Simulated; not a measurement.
# How long does r²SCAN take for InAlSnSiH2?

InAlSnSiH2 has 6 atoms, and is taken here with a charge of +1 and with spin multiplicity 2. A run at the r²SCAN-D4/def2-SVP level (98 basis functions) needed 3.6 s, on 2 threads of an Intel Xeon 6975P-C (Granite Rapids). Every run below took under a minute.

Neighbour distances include: Sn–Si 2.77 Å, Al–Sn 2.61 Å, In–Si 3.14 Å, In–Al 3.19 Å. No bond of normal length joins InAlSnSiH and H, which come within 2.20 Å. Single points, computed with an electronic-structure code. Settings: unrestricted. Hardware for each run: 2 threads of an Intel Xeon 6975P-C (Granite Rapids).
- r²SCAN-D4 (def2-SVP, 98 functions; no search from other starts; core potential): 3.6 s; energy −937.20302 hartree
- HF (STO-3G, 74 functions): 14 s; energy −12171.63559 hartree

No ratio is drawn from the two times, since the runs differ in settings. ⟨S²⟩ of the unrestricted determinant reaches 0.94, against 0.75 for a pure spin state.

The r²SCAN-D4/def2-SVP run was launched with `dft run input.yaml --threads 2 --pin off --max-ram 4350MiB --events-out events.jsonl --progress --plain --runs-dir runs`.

Each time is the wall time of a single run on a shared host, where other jobs can slow it. The times of the program are those of a development build of December 2026. Unless noted, its times include a search for a lower state from other starts. The results hold for the settings shown, and need not be converged.
